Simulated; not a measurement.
# The cost of calculations on SiH5OClF2

SiH5OClF2 has 10 atoms, and is taken here as neutral and with spin multiplicity 1. A run at the CCSD(T)/def2-TZVPP level (247 basis functions) took 88 s, on 8 threads of a virtual AMD Turin.

Neighbour distances include: Si–Cl 2.14 Å, Si–F 1.95 Å, Si–O 1.75 Å, Si–H 1.47 Å. No bond of normal length joins SiH4OClF, H and F, which come within 1.13 Å. The geometry comes from a search for a transition state. Single points, computed with an electronic-structure code. Each run used 8 threads of a virtual AMD Turin.

| Method | Basis | Energy (hartree) | Correlation energy (hartree) | HOMO–LUMO gap (eV) | Wall time | Notes |
| --- | --- | --- | --- | --- | --- | --- |
| LDA | def2-TZVPP (247 functions) | −1023.40139 | – | – | 1.5 s |  |
| PBE-D4 | def2-TZVPP (247 functions) | −1027.26453 | – | – | 1.8 s |  |
| B97M-V | def2-TZVPP (247 functions) | −1027.56861 | – | – | 4.4 s |  |
| r²SCAN-D4 | def2-TZVPP (247 functions) | −1027.69726 | – | – | 2.5 s |  |
| HF | STO-3G (38 functions) | −1013.01710 | – | – | 0.40 s |  |
| B3LYP-D4 | def2-TZVPP (247 functions) | −1027.91987 | – | – | 2.2 s |  |
| PBE0-D4 | def2-TZVPP (247 functions) | −1027.32780 | – | 8.59 | 2.5 s |  |
| ωB97M-V | def2-TZVPP (247 functions) | −1027.74284 | – | – | 5.5 s |  |
| PBE-QIDH | def2-TZVPP (247 functions) | −1027.12693 | – | – | 3.8 s | 13 frozen orbitals |
| MP2 | def2-QZVPP (461 functions) | −1026.57867 | −1.22994 | – | 14 s | 13 frozen orbitals |
| RPA@PBE | def2-TZVPP (247 functions) | −1027.00351 | −1.76039 | – | 4.1 s | 13 frozen orbitals |
| CCSD(T) | def2-TZVPP (247 functions) | −1026.51104 | −1.19677 | – | 88 s | 13 frozen orbitals |

On like hardware and at like settings, PBE-QIDH/def2-TZVPP took about 2.1 times as long as PBE-D4/def2-TZVPP, RPA@PBE/def2-TZVPP about 2.3 times and CCSD(T)/def2-TZVPP about 49 times. No ratio to PBE-D4/def2-TZVPP is drawn for MP2/def2-QZVPP, since the runs differ in settings.

The CCSD(T)/def2-TZVPP run was launched with `dft run in.yaml --threads 8 --pin off --events-out ev --progress --plain --max-ram 19148MiB`.

Times are wall-clock times, each measured once on a host shared with other jobs, which makes it rough. The times of the program are those of a development build of December 2026. Unless noted, its times include a search for a lower state from other starts. Results belong to these settings; their convergence is not shown here.
